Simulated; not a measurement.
# How long does PBE0 take for CH4O2Zn?

CH4O2Zn has 8 atoms, and is taken here as neutral and with spin multiplicity 3, which need not be its ground state. A run at the PBE0/def2-TZVPD level (204 basis functions) took 35 s, on 2 threads of an Arm Neoverse V1.

Neighbour distances: Zn–O 1.77 Å, C–O 1.39 Å, O–H 0.96 Å, C–H 1.11 Å. Single point, run with an electronic-structure code. Settings: def2-TZVPD (204 functions); unrestricted. PBE0 took 35 s on 2 threads of an Arm Neoverse V1. Result: energy −1969.81911 hartree.

Another geometry was used too. Neighbour distances: Zn–O 1.76 Å, C–O 1.40 Å, O–H 0.97 Å, C–H 1.11 Å. Single point, run with an electronic-structure code. Settings: def2-SVP (93 functions); unrestricted; no search from other starts. r²SCAN-D4 took 4.8 s on 2 threads of an Arm Neoverse V1. Result: energy −1969.68005 hartree.

The PBE0/def2-TZVPD run was launched with `dft run input.yaml --threads 2 --pin off --max-ram 5220MiB --events-out events.jsonl --progress --plain --runs-dir runs`.

Each time is the wall time of a single run on a host shared with other jobs, which makes it rough. The program was a development build of December 2026, and later builds may differ in speed. Unless noted, its times include a search for a lower state from other starts. Results belong to these settings; their convergence is not shown here.
